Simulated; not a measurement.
# What HF and r²SCAN cost for C3H11BS

C3H11BS (SMILES CC(C)[BH2-][SH2+]) has 16 atoms, and is taken here as neutral and with spin multiplicity 1. A run at the r²SCAN-D4/def2-SVP level (129 basis functions) took 2.7 s, on 2 threads of an Intel Xeon Platinum 8259CL (Cascade Lake). Every run below took under ten seconds.

Neighbour distances include: B–S 2.05 Å, C–C 1.53 Å, B–C 1.62 Å, S–H 1.34 Å. Single points, computed with an electronic-structure code. Each one ran with 2 threads of an Intel Xeon Platinum 8259CL (Cascade Lake).

| Method | Basis | Energy (hartree) | HOMO–LUMO gap (eV) | Wall time | Notes |
| --- | --- | --- | --- | --- | --- |
| r²SCAN-D4 | def2-SVP (129 functions) | −543.60583 | 5.87 | 2.7 s | no search from other starts |
| HF | STO-3G (40 functions) | −536.16404 | – | 0.30 s |  |

No ratio is drawn from the two times, since the runs differ in settings.

The r²SCAN-D4/def2-SVP run was launched with `dft run input.yaml --threads 2 --pin off --max-ram 6090MiB --events-out events.jsonl --progress --plain --runs-dir runs`.

Times are wall-clock times, each measured once on a host shared with other jobs, which makes it rough. The times of the program are those of a development build of December 2026. Unless noted, its times include a search for a lower state from other starts. Results belong to these settings; their convergence is not shown here.
